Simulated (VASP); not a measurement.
# Li4Zr3O8: results and run times by method

The system is a crystal of composition Li4Zr3O8. A run at the r²SCAN level (15 atoms, 4×4×4 k mesh) took 16 min in VASP, with 1 MPI rank on an Intel Xeon Platinum 8488C (Sapphire Rapids).

Cell: 15 atoms, space group C222, edges of 5.465, 5.465 and 6.216 Å, angles of 90°, 90° and 111.6°, 11.51 Å³ per atom. Single points with forces, stress and field gradients, run with VASP 6.6.1. Settings: a 4×4×4 k mesh.

| Method | Basis | Gap (eV) | Pressure (GPa) | Largest force (eV/Å) | Wall time | Hardware | Notes |
| --- | --- | --- | --- | --- | --- | --- | --- |
| PBE | PAW (Li_sv, O, Zr_sv), 650 eV | 3.23 | −3.2 | 0.456 | 23 min | 1 MPI rank, Intel Xeon Platinum 8259CL (Cascade Lake) | spin-polarised; also populations |
| PBEsol | PAW (Li_sv, O, Zr_sv), 650 eV | 3.16 | −7.3 | 0.702 | 6.3 min | 1 MPI rank, AMD EPYC 7R13 (Zen 3) | no spin polarisation |
| r²SCAN | PAW (Li_sv, O, Zr_sv), 520 eV | 3.72 | – | 0.630 | 16 min | 1 MPI rank, Intel Xeon Platinum 8488C (Sapphire Rapids) | no spin polarisation |

No ratio to PBE is drawn for r²SCAN, since the runs differ in hardware and settings. The time of r²SCAN includes a first step with PBE, which took 3.8 min. A busy host probably lengthened the run of PBEsol.

Each step of the r²SCAN run was launched with `mpirun -np 1 vasp_std > vasp.out`.

Times are wall-clock times, each measured once on a shared host, where other jobs can slow it. Gaps are read on the k mesh, which can miss the band edges. The results hold for the settings shown, and need not be converged.
